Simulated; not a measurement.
# The cost of calculations on C2H7AlZn

C2H7AlZn has 11 atoms, and is taken here with a charge of +1 and with spin multiplicity 2. A run at the CCSD(T)/def2-TZVPP level (266 basis functions) finished in 15 s, on one NVIDIA H100 GPU and 2 threads of an AMD EPYC 7R13 (Zen 3). Every run below took under a minute.

Neighbour distances: Zn–C 1.94 to 1.95 Å, Al–C 1.92 Å, Al–H 1.59 Å, C–H 1.09 to 1.10 Å. Single points, run with an electronic-structure code. Settings: unrestricted.

| Method | Basis | Energy (hartree) | Correlation energy (hartree) | Wall time | Hardware | Notes |
| --- | --- | --- | --- | --- | --- | --- |
| PBE-D4 | def2-TZVPP (266 functions) | −2101.42656 | – | 14 s | 2 threads, AMD EPYC 7R13 (Zen 3) |  |
| r²SCAN-D4 | def2-TZVPP (266 functions) | −2101.85302 | – | 23 s | 2 threads, AMD EPYC 7R13 (Zen 3) |  |
| B3LYP-D4 | def2-TZVPP (266 functions) | −2102.03579 | – | 18 s | 2 threads, AMD EPYC 7R13 (Zen 3) |  |
| PBE0-D4 | def2-TZVPP (266 functions) | −2101.47723 | – | 21 s | 2 threads, AMD EPYC 7R13 (Zen 3) |  |
| ωB97M-V | def2-TZVPP (266 functions) | −2101.75894 | – | 41 s | 2 threads, AMD EPYC 7R13 (Zen 3) |  |
| B2PLYP | def2-TZVPP (266 functions) | −2101.45973 | – | 38 s | 2 threads, AMD EPYC 7R13 (Zen 3) | 16 frozen orbitals |
| MP2 | def2-QZVPP (494 functions) | −2100.27169 | −0.97241 | 7.5 s | 1 × NVIDIA H100 + 2 threads, AMD EPYC 7R13 (Zen 3) | 16 frozen orbitals |
| CCSD(T) | def2-TZVPP (266 functions) | −2100.19180 | −0.94552 | 15 s | 1 × NVIDIA H100 + 2 threads, AMD EPYC 7R13 (Zen 3) | 16 frozen orbitals |

No ratio to PBE-D4/def2-TZVPP is drawn for the higher levels, because of different hardware or settings or searches for a lower state.

The CCSD(T)/def2-TZVPP run was launched with `dft run in.yaml --threads 2 --pin off --events-out ev --progress --plain --max-ram 31744MiB --backend cuda --devices 0, --max-vram 18GiB`.

Times are wall-clock times, each measured once on a host shared with other jobs, which makes it rough. Other jobs may have used the GPU too. The program was a development build of December 2026, and later builds may differ in speed. Unless noted, its times include a search for a lower state from other starts. The results hold for the settings shown, and need not be converged.
